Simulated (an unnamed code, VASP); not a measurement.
# The cost of calculations on TbGa

The system is a crystal of composition TbGa. A run at the r²SCAN level (4 atoms, 5×5×5 k mesh) finished in 5.5 h in VASP, with 1 MPI rank on an AMD EPYC (Zen 5).

Starting cell: 4 atoms, space group Cmcm, edges of 5.864, 5.864 and 4.090 Å, angles of 90°, 90° and 136.7°, 24.13 Å³ per atom. Relaxation of cell and atoms, computed with the unnamed code. Settings: plane waves to 690 eV with PAW (another set); a 10×10×10 k mesh; no spin polarisation; PBE. Result: relaxed volume 24.23 Å³/atom, no gap.

Another cell: 4 atoms, space group Cmcm, edges of 5.933, 5.933 and 4.138 Å, angles of 90°, 90° and 136.7°, 24.98 Å³ per atom. Single point with forces, stress and populations, computed with VASP 6.6.1. Settings: plane waves to 800 eV with PAW (Ga_d, Tb); a 5×5×5 k mesh; spin-polarised; symmetry off. r²SCAN took 5.5 h with 1 MPI rank on an AMD EPYC (Zen 5). Result: no gap, pressure −0.9 GPa, largest force 0.159 eV/Å, net moment 12.85 μB.

The time of r²SCAN includes a first step with PBE, which took 3.3 h.

Each step of the r²SCAN run was launched with `mpirun -np 1 vasp_std > vasp.out`.

Times are wall-clock times, each measured once on a shared host, where other jobs can slow it. Some runs may not have reached the lowest state. Results belong to these settings; their convergence is not shown here.
